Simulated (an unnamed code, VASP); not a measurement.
# ZrCl4: results and run times by method

The system is ZrCl4 in a periodic box. A run at the HSE06-D3(BJ) level (5 atoms, 1×1×1 k mesh) needed 4.4 s in the unnamed code, on one NVIDIA H100 GPU and 2 threads of an AMD EPYC 7R13 (Zen 3).

Cell: 5 atoms, edges of 13.767, 14.267 and 14.767 Å, angles of 90°. Single points, run with the unnamed code. Settings: a 1×1×1 k mesh; no spin polarisation. Hardware for each run: one NVIDIA H100 GPU and 2 threads of an AMD EPYC 7R13 (Zen 3).

| Method | Basis | Gap (eV) | Largest force (eV/Å) | Wall time | Notes |
| --- | --- | --- | --- | --- | --- |
| LDA | PAW, 420 eV | 4.70 | 0.517 | 1.8 s | also forces |
| PBE | PAW, 420 eV | 4.78 | 0.049 | 2.0 s | also forces |
| r²SCAN | PAW, 500 eV | 5.27 | 0.079 | 3.4 s | also forces |
| HSE06-D3(BJ) | PAW, 420 eV | 6.16 | – | 4.4 s |  |

No ratio to PBE is drawn for r²SCAN or HSE06-D3(BJ), since the runs differ in settings. The gap is 1.38 eV wider with HSE06-D3(BJ) than with PBE.

The cell is the same as above. Single points with forces and stress, run with VASP 6.6.1. Settings: a 1×1×1 k mesh; no spin polarisation. Each run used 1 MPI rank on an Intel Xeon.

| Method | Basis | Gap (eV) | Largest force (eV/Å) |
| --- | --- | --- | --- |
| PBE | PAW (Cl, Zr_sv), 400 eV | 4.79 | 0.045 |
| r²SCAN | PAW (Cl, Zr_sv), 440 eV | 5.28 | 0.091 |
| HSE06-D3(BJ) | PAW (Cl, Zr_sv), 400 eV | 6.17 | 0.239 |

The gap is 1.38 eV wider with HSE06-D3(BJ) than with PBE.

Each step of the HSE06-D3(BJ) (VASP) run was launched with `mpirun -np 1 vasp_gam > vasp.out`.

Each time is the wall time of a single run on a host shared with other jobs, which makes it rough. Other jobs may have used the GPU too. The unnamed code was a development build of December 2026, and later builds may differ in speed. Gaps lie between the cell's highest filled and lowest empty level on the k mesh. Results belong to these settings; their convergence is not shown here.
